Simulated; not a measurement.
# What BLYP and CCSD(T) cost for C3H12AlP

C3H12AlP (SMILES C[P+](C)(C)[AlH3-]) has 17 atoms, and is taken here as neutral and with spin multiplicity 1. A run at the CCSD(T)/def2-TZVPP level (345 basis functions) needed 4.9 min, on 4 threads of an Intel Xeon 6975P-C (Granite Rapids). Every run below took under ten minutes.

Neighbour distances: Al–P 2.45 Å, C–P 1.82 Å, Al–H 1.61 Å, C–H 1.09 Å. Single points, run with an electronic-structure code. Each run used 4 threads of an Intel Xeon 6975P-C (Granite Rapids).

| Method | Basis | Energy (hartree) | Correlation energy (hartree) | HOMO–LUMO gap (eV) | Dipole (D) | Wall time | Notes |
| --- | --- | --- | --- | --- | --- | --- | --- |
| BLYP-D4 | def2-TZVPP (345 functions) | −705.33521 | – | 5.76 | – | 2.3 s |  |
| revPBE-D4 | def2-TZVPP (345 functions) | −705.28038 | – | 5.89 | – | 2.1 s |  |
| B97M-V | def2-TZVPP (345 functions) | −705.26906 | – | 6.31 | – | 6.5 s |  |
| r²SCAN-D4 | def2-TZVPP (345 functions) | −705.27032 | – | 6.47 | 6.02 | 4.0 s | also forces |
| BHLYP-D4 | def2-TZVPP (345 functions) | −705.33422 | – | 9.59 | – | 4.1 s |  |
| HSE06-D4 | def2-TZVPP (345 functions) | −704.98905 | – | 7.02 | – | 3.8 s |  |
| PBE0-D4 | def2-TZVPP (345 functions) | −705.01169 | – | 7.79 | – | 3.3 s |  |
| B2PLYP | def2-TZVPP (345 functions) | −705.02885 | – | – | – | 8.0 s | 13 frozen orbitals |
| MP2 | def2-QZVPP (671 functions) | −704.19804 | −0.85062 | – | – | 29 s | 13 frozen orbitals |
| RPA@PBE | def2-TZVPP (345 functions) | −704.69635 | −1.43431 | – | – | 6.0 s | 13 frozen orbitals |
| CCSD(T) | def2-TZVPP (345 functions) | −704.23094 | −0.90684 | – | – | 4.9 min | 13 frozen orbitals |

At the same numerical settings on the same kind of machine, B2PLYP/def2-TZVPP took about 3.5 times as long as BLYP-D4/def2-TZVPP, RPA@PBE/def2-TZVPP about 2.6 times and CCSD(T)/def2-TZVPP about 130 times. No ratio to BLYP-D4/def2-TZVPP is drawn for r²SCAN-D4/def2-TZVPP or MP2/def2-QZVPP, since the runs differ in settings.

The CCSD(T)/def2-TZVPP run was launched with `dft run in.yaml --threads 4 --pin off --events-out ev --progress --plain --max-ram 11315MiB`.

Each time is the wall time of a single run on a host shared with other jobs, which makes it rough. The program was a development build of December 2026, and later builds may differ in speed. Unless noted, its times include a search for a lower state from other starts. The results hold for the settings shown, and need not be converged.
